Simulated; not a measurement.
What PBE and CCSD(T) cost for GeNH4F

GeNH4F has 7 atoms, and is taken here with a charge of +1 and with spin multiplicity 2. A run at the CCSD(T)/def2-QZVPP level (323 basis functions) needed 33 s, on one NVIDIA H100 GPU and 2 threads of an AMD EPYC 7R13 (Zen 3). Every run below took under a minute.

Neighbour distances: Ge–F 1.75 Å, Ge–N 1.81 Å, Ge–H 1.53 Å, N–H 1.01 Å. Single points, computed with an electronic-structure code. Settings: unrestricted.

Method     Basis                       Energy (hartree)  Correlation energy (hartree)  Wall time  Hardware                                            Notes
PBE-D4     def2-TZVPP (166 functions)  −2233.26173       –                             8.5 s      2 threads, AMD EPYC 7R13 (Zen 3)
r²SCAN-D4  def2-TZVPP (166 functions)  −2233.66228       –                             10 s       2 threads, AMD EPYC 7R13 (Zen 3)
B3LYP-D4   def2-TZVPP (166 functions)  −2233.79202       –                             7.0 s      2 threads, AMD EPYC 7R13 (Zen 3)
PBE0-D4    def2-TZVPP (166 functions)  −2233.31770       –                             5.5 s      2 threads, AMD EPYC 7R13 (Zen 3)
ωB97M-V    def2-TZVPP (166 functions)  −2233.56516       –                             13 s       2 threads, AMD EPYC 7R13 (Zen 3)
B2PLYP     def2-TZVPP (166 functions)  −2233.27268       –                             12 s       2 threads, AMD EPYC 7R13 (Zen 3)                    11 frozen orbitals
CCSD(T)    def2-TZVPP (166 functions)  −2232.08681       −0.71543                      8.5 s      1 × NVIDIA H100 + 2 threads, AMD EPYC 7R13 (Zen 3)  11 frozen orbitals
CCSD(T)    def2-QZVPP (323 functions)  −2232.42074       −0.99882                      33 s       1 × NVIDIA H100 + 2 threads, AMD EPYC 7R13 (Zen 3)  11 frozen orbitals

No ratio to PBE-D4/def2-TZVPP is drawn for the higher levels, because of different hardware or settings or searches for a lower state.

The CCSD(T)/def2-QZVPP run was launched with:
    dft run in.yaml --threads 2 --pin off --events-out ev --progress --plain --max-ram 22528MiB --backend cuda --devices 0, --max-vram 18GiB

Each time is the wall time of a single run on a host shared with other jobs, which makes it rough. Other jobs may have used the GPU too. The program was a development build of December 2026, and later builds may differ in speed. Unless noted, its times include a search for a lower state from other starts. The results hold for the settings shown, and need not be converged.
